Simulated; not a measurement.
How long does CCSD(T) take for GeH2O3?

GeH2O3 has 6 atoms, and is taken here as neutral and with spin multiplicity 1. A run at the CCSD(T)/def2-TZVPP level (169 basis functions) took 35 s, on 4 threads of an Arm Neoverse V2, building on an earlier run. Every run below took under a minute.

Neighbour distances: Ge–O 1.77 to 1.80 Å, O–O 1.61 Å, Ge–H 1.53 Å, O–H 0.98 Å. Single points, run with an electronic-structure code. Settings: no search from other starts; started from an earlier run. Each run used 4 threads of an Arm Neoverse V2.

Method      Basis                       Energy (hartree)  Correlation energy (hartree)  HOMO–LUMO gap (eV)  Wall time  Notes
LDA         def2-TZVP (153 functions)   −2299.14509       –                             2.80                0.55 s
PBE-D4      def2-TZVP (153 functions)   −2303.36941       –                             2.94                0.90 s
B97M-V      def2-TZVP (153 functions)   −2303.44376       –                             3.98                3.2 s
r²SCAN-D4   def2-TZVP (153 functions)   −2303.78741       –                             3.62                1.8 s
HF          def2-TZVP (153 functions)   −2301.11308       –                             14.47               0.70 s
BHLYP-D4    def2-TZVP (153 functions)   −2303.75517       –                             9.07                1.4 s
PBE0-D4     def2-TZVP (153 functions)   −2303.39773       –                             6.16                1.2 s
r²SCANh-D4  def2-TZVP (153 functions)   −2303.75832       –                             4.83                2.2 s
B2PLYP      def2-TZVP (153 functions)   −2303.39420       –                             –                   2.2 s      12 frozen orbitals
MP2         def2-TZVP (153 functions)   −2302.08660       −0.97349                      –                   1.2 s      12 frozen orbitals
RPA@PBE     def2-TZVP (153 functions)   −2302.49667       −1.46208                      –                   1.8 s      12 frozen orbitals
CCSD(T)     def2-TZVPP (169 functions)  −2302.13151       −1.01667                      –                   35 s       12 frozen orbitals

No ratio to PBE-D4/def2-TZVP is drawn for the higher levels, because of different settings or a start from an earlier run.

The CCSD(T)/def2-TZVPP run was launched with:
    dft run in.yaml --threads 4 --pin off --events-out ev --progress --plain --max-ram 3916MiB

Times are wall-clock times, each measured once on a shared host, where other jobs can slow it. The program was a development build of December 2026, and later builds may differ in speed. Results belong to these settings; their convergence is not shown here.
